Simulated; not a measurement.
# C5H7NO3: results and run times by method

C5H7NO3 (SMILES COc1cnc(OC)o1) has 16 atoms, and is taken here as neutral and with spin multiplicity 1. A run at the CCSD(T)/def2-SVP level (161 basis functions) finished in 3.4 min, on 2 threads of an Intel Xeon at 2.5 GHz (Skylake/Cascade Lake).

Neighbour distances: C–O 1.33 to 1.43 Å, C–N 1.30 to 1.40 Å, C–C 1.37 Å, C–H 1.09 to 1.11 Å. Single points, run with an electronic-structure code. Hardware for each run: 2 threads of an Intel Xeon at 2.5 GHz (Skylake/Cascade Lake).

| Method | Basis | Energy (hartree) | Correlation energy (hartree) | Wall time | Notes |
| --- | --- | --- | --- | --- | --- |
| MP2 | def2-TZVPP (377 functions) | −474.29512 | −1.70478 | 52 s | 9 frozen orbitals |
| CCSD(T) | def2-SVP (161 functions) | −473.50841 | −1.46988 | 3.4 min | 9 frozen orbitals |

No ratio is drawn from the two times, since the runs differ in settings.

Another geometry was used too. Neighbour distances: C–O 1.33 to 1.42 Å, C–N 1.29 to 1.38 Å, C–C 1.35 Å, C–H 1.07 to 1.09 Å. Single point, computed with an electronic-structure code. Settings: def2-SVP (161 functions); no search from other starts. r²SCAN-D4 took 6.6 s on 2 threads of an Intel Xeon at 2.5 GHz (Skylake/Cascade Lake). Result: energy −474.51897 hartree, HOMO–LUMO gap 5.15 eV.

The CCSD(T)/def2-SVP run was launched with `dft run input.yaml --threads 2 --pin off --max-ram 5220MiB --events-out events.jsonl --progress --plain --runs-dir runs`.

Times are wall-clock times, each measured once on a shared host, where other jobs can slow it. The times of the program are those of a development build of December 2026. Unless noted, its times include a search for a lower state from other starts. Results belong to these settings; their convergence is not shown here.
